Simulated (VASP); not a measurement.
# What PBE and r²SCAN cost for Sn5As3

The system is a crystal of composition Sn5As3. A run at the r²SCAN level (8 atoms, 6×6×6 k mesh) finished in 8.2 min in VASP, with 1 MPI rank on an Intel Xeon. Every run below took under ten minutes.

Cell: 8 atoms, space group Pm-3m, edges of 5.905 Å, angles of 90°, 25.73 Å³ per atom. Single points, computed with VASP 6.6.1. Settings: a 6×6×6 k mesh; no spin polarisation.

| Method | Basis | Gap (eV) | Pressure (GPa) | Wall time | Hardware |
| --- | --- | --- | --- | --- | --- |
| PBE | PAW (As, Sn_d), 520 eV | none | 0.0 | 2.0 min | 1 MPI rank, Intel Xeon 6975P-C (Granite Rapids) |
| r²SCAN | PAW (As, Sn_d), 550 eV | none | −1.8 | 8.2 min | 1 MPI rank, Intel Xeon |

No ratio is drawn from the two times, since the runs differ in hardware and settings. The time of r²SCAN includes a first step with PBE, which took 2.9 min.

Each step of the r²SCAN run was launched with `mpirun -np 1 vasp_std > vasp.out`.

Each time is the wall time of a single run on a host shared with other jobs, which makes it rough. The results hold for the settings shown, and need not be converged.
